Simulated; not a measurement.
# C5H10FN: results and run times by method

C5H10FN (SMILES NC1CCCC1F) has 17 atoms, and is taken here as neutral and with spin multiplicity 3, which need not be its ground state. A run at the PBE0/def2-SVPD level (223 basis functions) needed 10 s, on 4 threads of an Arm Neoverse V1. Every run below took under a minute.

Neighbour distances include: C–F 1.40 Å, C–N 1.46 Å, C–C 1.53 to 1.55 Å, N–H 1.02 Å. Single point, computed with an electronic-structure code. Settings: def2-SVPD (223 functions); unrestricted. PBE0 took 10 s on 4 threads of an Arm Neoverse V1. Result: energy −350.29442 hartree.

Another geometry was used too. Neighbour distances include: C–F 1.38 Å, C–N 1.46 Å, C–C 1.53 to 1.54 Å, N–H 1.01 Å. Single point, run with an electronic-structure code. Settings: def2-SVP (148 functions); unrestricted; no search from other starts. r²SCAN-D4 took 4.5 s on 4 threads of an Arm Neoverse V1. Result: energy −350.44762 hartree.

The PBE0/def2-SVPD run was launched with `dft run input.yaml --threads 4 --pin off --max-ram 7830MiB --events-out events.jsonl --progress --plain --runs-dir runs`.

Times are wall-clock times, each measured once on a shared host, where other jobs can slow it. The program was a development build of December 2026, and later builds may differ in speed. Unless noted, its times include a search for a lower state from other starts. The results hold for the settings shown, and need not be converged.
